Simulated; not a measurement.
How long does r²SCAN take for InSn2Te3?

The system is a crystal of composition InSn2Te3. A run at the r²SCAN level (6 atoms, 6×6×8 k mesh) took 5.7 min, on 4 threads of an Intel Xeon at 2.5 GHz (Skylake/Cascade Lake). Every run below took under ten minutes.

Cell: 6 atoms, space group Cmm2, edges of 7.349, 7.349 and 5.500 Å, angles of 90°, 90° and 119°, 43.32 Å³ per atom. Single points with forces, stress, bands on a path, DOS, Bader charges and populations, run with an electronic-structure code. Settings: a 6×6×8 k mesh; no spin polarisation. Hardware for each run: 4 threads of an Intel Xeon at 2.5 GHz (Skylake/Cascade Lake).

Method  Basis        Gap (eV)  Pressure (GPa)  Largest force (eV/Å)  Wall time  Notes
PBE     PAW, 420 eV  none      0.0             0.004                 3.9 min    also fields on a grid
r²SCAN  PAW, 500 eV  none      −0.8            0.244                 5.7 min

No cost ratio is given, since the runs differ in settings.

The r²SCAN run was launched with:
    dft run input.yaml --threads 4 --pin off --max-ram 8192MiB --backend cpu --events-out ev --progress --plain --runs-dir out

Times are wall-clock times, each measured once on a host shared with other jobs, which makes it rough. The program was a development build of December 2026, and later builds may differ in speed. Results belong to these settings; their convergence is not shown here.
